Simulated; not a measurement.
# What PBE and B3LYP cost for Ge3H4O8

Ge3H4O8 has 15 atoms, and is taken here with a charge of +1 and with spin multiplicity 2. A run at the B3LYP-D4/def2-SVP level (228 basis functions) took 45 s, on 4 threads of an Intel Xeon at 2.5 GHz, building on an earlier run. Every run below took under five minutes.

Neighbour distances include: Ge–Ge 2.55 Å, Ge–O 1.80 to 1.84 Å, O–O 1.39 to 1.52 Å, Ge–H 1.53 Å. Single points, run with an electronic-structure code. Settings: def2-SVP (228 functions); unrestricted; no search from other starts. Each one ran with 4 threads of an Intel Xeon at 2.5 GHz.

| Method | Energy (hartree) | Wall time | Notes |
| --- | --- | --- | --- |
| PBE-D4 | −6832.13947 | 23 s | started from an earlier run |
| B3LYP-D4 | −6833.76446 | 45 s | started from an earlier run |
| PBE0-D4 | −6832.21312 | 63 s |  |

No ratio to PBE-D4 is drawn for B3LYP-D4 or PBE0-D4, because of different settings or a start from an earlier run.

The B3LYP-D4 run was launched with `dft run in.yaml --threads 4 --pin off --events-out ev --progress --plain --max-ram 6963MiB`.

Each time is the wall time of a single run on a shared host, where other jobs can slow it. The times of the program are those of a development build of December 2026. The results hold for the settings shown, and need not be converged.
